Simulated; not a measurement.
Timings for AlSiH3O3F4: PBE, CCSD(T) and more

AlSiH3O3F4 has 12 atoms, and is taken here as neutral and with spin multiplicity 1. A run at the CCSD(T)/def2-TZVPP level took 13 s, on one NVIDIA H100 GPU and 2 threads of an AMD EPYC 7R13 (Zen 3). Every run below took under a minute.

Neighbour distances include: Al–Si 2.73 Å, Si–F 1.59 to 1.91 Å, Si–O 1.66 Å, Al–F 1.95 Å. The geometry comes from a search for a transition state. Single points, computed with an electronic-structure code. Settings: def2-TZVPP.

Method     Energy (hartree)  Dipole (D)  Wall time  Hardware                                              Notes
LDA        −1153.20019       1.79        3.3 s      8 threads, Intel Xeon Platinum 8259CL (Cascade Lake)  also forces
PBE-D4     −1158.62888       1.78        4.0 s      8 threads, Intel Xeon Platinum 8259CL (Cascade Lake)  also forces
B97M-V     −1159.17204       1.86        13 s       8 threads, Intel Xeon Platinum 8259CL (Cascade Lake)  also forces
r²SCAN-D4  −1159.21531       1.85        6.9 s      8 threads, Intel Xeon Platinum 8259CL (Cascade Lake)  also forces
B3LYP-D4   −1159.57725       1.89        10 s       8 threads, Intel Xeon Platinum 8259CL (Cascade Lake)  also forces
PBE0-D4    −1158.67197       1.89        10 s       8 threads, Intel Xeon Platinum 8259CL (Cascade Lake)  also forces
ωB97M-V    −1159.34729       1.92        19 s       8 threads, Intel Xeon Platinum 8259CL (Cascade Lake)  also forces
B2PLYP     −1158.95095       –           12 s       8 threads, Intel Xeon Platinum 8259CL (Cascade Lake)
MP2        −1157.62156       –           5.9 s      8 threads, Intel Xeon Platinum 8259CL (Cascade Lake)
CCSD(T)    −1157.68573       –           13 s       1 × NVIDIA H100 + 2 threads, AMD EPYC 7R13 (Zen 3)

At the same numerical settings on the same kind of machine, r²SCAN-D4 took about 1.7 times as long as PBE-D4, and B3LYP-D4 about 2.5 times. No ratio to PBE-D4 is drawn for some of the others, because of different hardware or settings or possibly different loads on the hosts.

The MP2 run was launched with:
    dft run input.yaml --threads 8 --pin off --max-ram 18432MiB --backend cpu --events-out ev --progress --plain --runs-dir out

Times are wall-clock times, each measured once on a host shared with other jobs, which makes it rough. Other jobs may have used the GPU too. The program was a development build of December 2026, and later builds may differ in speed. Unless noted, its times include a search for a lower state from other starts. The results hold for the settings shown, and need not be converged.
